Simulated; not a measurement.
# What LDA and CCSD(T) cost for CH6GeSe

CH6GeSe (SMILES [GeH3][CH2][SeH]) has 9 atoms, and is taken here as neutral and with spin multiplicity 1. A run at the CCSD(T)/def2-TZVPP level (211 basis functions) needed 2.0 min, on 4 threads of an Arm Neoverse V1.

Neighbour distances include: C–Se 1.95 Å, Ge–C 1.96 Å, Se–H 1.47 Å, Ge–H 1.53 to 1.54 Å. Single points, computed with an electronic-structure code. Each one ran with 4 threads of an Arm Neoverse V1.

| Method | Basis | Energy (hartree) | Correlation energy (hartree) | HOMO–LUMO gap (eV) | Dipole (D) | Wall time | Notes |
| --- | --- | --- | --- | --- | --- | --- | --- |
| LDA | def2-TZVPP (211 functions) | −4513.27740 | – | 4.25 | – | 1.1 s |  |
| BLYP-D4 | def2-TZVPP (211 functions) | −4520.34333 | – | 4.25 | – | 1.9 s |  |
| B97M-V | def2-TZVPP (211 functions) | −4519.45045 | – | 4.85 | – | 9.5 s |  |
| r²SCAN-D4 | def2-TZVPP (211 functions) | −4520.22642 | – | 4.84 | 1.10 | 4.7 s | also forces |
| HSE06-D4 | def2-TZVPP (211 functions) | −4519.67942 | – | 5.54 | – | 3.2 s |  |
| PBE0-D4 | def2-TZVPP (211 functions) | −4519.67936 | – | 6.32 | – | 2.8 s |  |
| ωB97X-V | def2-TZVPP (211 functions) | −4519.85169 | – | 10.64 | – | 7.0 s |  |
| B2PLYP | def2-TZVPP (211 functions) | −4519.48129 | – | – | – | 5.0 s | 19 frozen orbitals |
| MP2 | def2-QZVPP (415 functions) | −4517.96499 | −1.30076 | – | – | 27 s | 19 frozen orbitals |
| RPA@PBE | def2-TZVPP (211 functions) | −4517.68330 | −1.16780 | – | – | 3.7 s | 19 frozen orbitals |
| CCSD(T) | def2-TZVPP (211 functions) | −4517.35358 | −0.78101 | – | – | 2.0 min | 19 frozen orbitals |

At the same numerical settings on the same kind of machine, B2PLYP/def2-TZVPP took about 4.5 times as long as LDA/def2-TZVPP, RPA@PBE/def2-TZVPP about 3.3 times and CCSD(T)/def2-TZVPP about 110 times. No ratio to LDA/def2-TZVPP is drawn for r²SCAN-D4/def2-TZVPP or MP2/def2-QZVPP, since the runs differ in settings.

The CCSD(T)/def2-TZVPP run was launched with `dft run in.yaml --threads 4 --pin off --events-out ev --progress --plain --max-ram 10444MiB`.

Each time is the wall time of a single run on a shared host, where other jobs can slow it. The times of the program are those of a development build of December 2026. Unless noted, its times include a search for a lower state from other starts. Results belong to these settings; their convergence is not shown here.
